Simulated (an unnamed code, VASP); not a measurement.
# Timings for SnF2: PBE, HSE06 and more

The system is a slab of composition SnF2. A run at the HSE06 level (3 atoms, 6×6×1 k mesh) took 57 s in the unnamed code, on one NVIDIA H100 GPU and 2 threads of an AMD EPYC 7R13 (Zen 3).

Cell: 3 atoms, edges of 3.599, 3.599 and 28.519 Å, angles of 90°, 90° and 120°. Single points with forces, stress and bands on a path, computed with the unnamed code. Settings: no spin polarisation.

| Method | Basis | k mesh | Gap (eV) | Largest force (eV/Å) | Wall time | Hardware |
| --- | --- | --- | --- | --- | --- | --- |
| PBE | PAW, 420 eV | 12×12×1 | 2.34 | 0.243 | 13 s | 2 threads, Arm Neoverse N1 |
| r²SCAN | PAW, 500 eV | 12×12×1 | 2.53 | 0.001 | 33 s | 2 threads, Arm Neoverse N1 |
| HF | PAW, 420 eV | 6×6×1 | 8.89 | 0.028 | 96 s | 1 × NVIDIA H100 + 2 threads, AMD EPYC 7R13 (Zen 3) |
| HSE06 | PAW, 420 eV | 6×6×1 | 3.15 | 0.009 | 57 s | 1 × NVIDIA H100 + 2 threads, AMD EPYC 7R13 (Zen 3) |
| PBE0 | PAW, 420 eV | 6×6×1 | 3.86 | 0.016 | 38 s | 1 × NVIDIA H100 + 2 threads, AMD EPYC 7R13 (Zen 3) |

No ratio to PBE is drawn for r²SCAN, HSE06 or PBE0, since the runs differ in hardware or settings.

Another structure of this composition, at the start: 3 atoms, edges of 3.905, 3.905 and 28.191 Å, angles of 90°, 90° and 120°. Relaxations of the atoms and part of the cell, computed with the unnamed code. Settings: a 12×12×1 k mesh; no spin polarisation. Each run used one NVIDIA H100 GPU and 2 threads of an AMD EPYC 7R13 (Zen 3).

| Method | Basis | Gap (eV) | Wall time | Notes |
| --- | --- | --- | --- | --- |
| LDA | PAW, 420 eV | 2.13 | 26 s |  |
| r²SCAN | PAW, 500 eV | 2.55 | 11 s | also fields on a grid |

No cost ratio is given, since the runs differ in settings.

Cell: 3 atoms, edges of 3.599, 3.599 and 28.519 Å, angles of 90°, 90° and 120°. Single points with forces and stress, run with VASP 6.6.1. Settings: no spin polarisation.

| Method | Basis | k mesh | Gap (eV) | Largest force (eV/Å) | Hardware |
| --- | --- | --- | --- | --- | --- |
| PBE | PAW (F, Sn_d), 520 eV | 12×12×1 | 2.33 | 0.254 | 1 MPI rank, Intel Xeon |
| r²SCAN | PAW (F, Sn_d), 580 eV | 12×12×1 | 2.53 | 0.028 | 1 MPI rank, Intel Xeon |
| PBE0 | PAW (F, Sn_d), 520 eV | 6×6×1 | 3.86 | 0.005 | 1 MPI rank, AMD EPYC (Zen 5) |

The starting cell is the same as just above. Relaxation of the atoms and part of the cell, run with the unnamed code. Further output: fields on a grid. Settings: plane waves to 420 eV with PAW; a 6×6×1 k mesh; no spin polarisation. HSE06 took 3.0 min on one NVIDIA H100 GPU and 2 threads of an AMD EPYC 7R13 (Zen 3). Result: gap 3.25 eV.

Each step of the PBE0 (VASP) run was launched with `mpirun -np 1 vasp_std > vasp.out`.

Each time is the wall time of a single run on a shared host, where other jobs can slow it. Other jobs may have used the GPU too. The unnamed code was a development build of December 2026, and later builds may differ in speed. Gaps lie between the cell's highest filled and lowest empty level on the k mesh. Results belong to these settings; their convergence is not shown here.
